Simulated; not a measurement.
# How long does CCSD(T) take for C4H6Cl2O?

C4H6Cl2O (SMILES CC(=O)CC(Cl)Cl) has 13 atoms, and is taken here as neutral and with spin multiplicity 1. A run at the CCSD(T)/def2-SVP level (136 basis functions) took 22 s, on 4 threads of an Arm Neoverse V1.

Neighbour distances: C–Cl 1.79 to 1.80 Å, C–O 1.21 Å, C–C 1.51 to 1.53 Å, C–H 1.10 to 1.11 Å. Single points, run with an electronic-structure code. Hardware for each run: 4 threads of an Arm Neoverse V1.
- MP2 (def2-TZVPP, 323 functions; 15 frozen orbitals): 8.4 s; energy −1150.21658 hartree, correlation energy −1.27712 hartree
- CCSD(T) (def2-SVP, 136 functions; 15 frozen orbitals): 22 s; energy −1149.45381 hartree, correlation energy −1.09615 hartree

No cost ratio is given, since the runs differ in settings.

Another geometry was used too. Neighbour distances: C–Cl 1.78 Å, C–O 1.20 Å, C–C 1.50 to 1.53 Å, C–H 1.09 Å. Single point, run with an electronic-structure code. Settings: def2-SVP (136 functions); no search from other starts. r²SCAN-D4 took 1.9 s on 4 threads of an Arm Neoverse V1. Result: energy −1151.01151 hartree.

The CCSD(T)/def2-SVP run was launched with `dft run input.yaml --threads 4 --pin off --max-ram 7830MiB --events-out events.jsonl --progress --plain --runs-dir runs`.

Each time is the wall time of a single run on a shared host, where other jobs can slow it. The times of the program are those of a development build of December 2026. Unless noted, its times include a search for a lower state from other starts. The results hold for the settings shown, and need not be converged.
